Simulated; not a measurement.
Timings for C5H12OS: r²SCAN, CCSD(T) and more

C5H12OS (SMILES CSCC(C)CO) has 19 atoms, and is taken here as neutral and with spin multiplicity 1. A run at the CCSD(T)/def2-SVP level (162 basis functions) needed 57 s, on 4 threads of an Arm Neoverse V1.

Neighbour distances include: C–S 1.82 to 1.83 Å, C–O 1.41 Å, C–C 1.54 Å, O–H 0.97 Å. Single points, computed with an electronic-structure code. Each one ran with 4 threads of an Arm Neoverse V1.

Method   Basis                       Energy (hartree)  Correlation energy (hartree)  Wall time  Notes
MP2      def2-TZVPP (396 functions)  −670.12772        −1.30060                      14 s       11 frozen orbitals
CCSD(T)  def2-SVP (162 functions)    −669.54157        −1.16002                      57 s       11 frozen orbitals

No cost ratio is given, since the runs differ in settings.

Another geometry was used too. Neighbour distances include: C–S 1.81 to 1.82 Å, C–O 1.40 Å, C–C 1.53 to 1.54 Å, O–H 0.96 Å. Single point, computed with an electronic-structure code. Settings: def2-SVP (162 functions); no search from other starts. r²SCAN-D4 took 2.5 s on 4 threads of an Arm Neoverse V1. Result: energy −670.64846 hartree.

The CCSD(T)/def2-SVP run was launched with:
    dft run input.yaml --threads 4 --pin off --max-ram 7830MiB --events-out events.jsonl --progress --plain --runs-dir runs

Each time is the wall time of a single run on a shared host, where other jobs can slow it. The program was a development build of December 2026, and later builds may differ in speed. Unless noted, its times include a search for a lower state from other starts. Results belong to these settings; their convergence is not shown here.
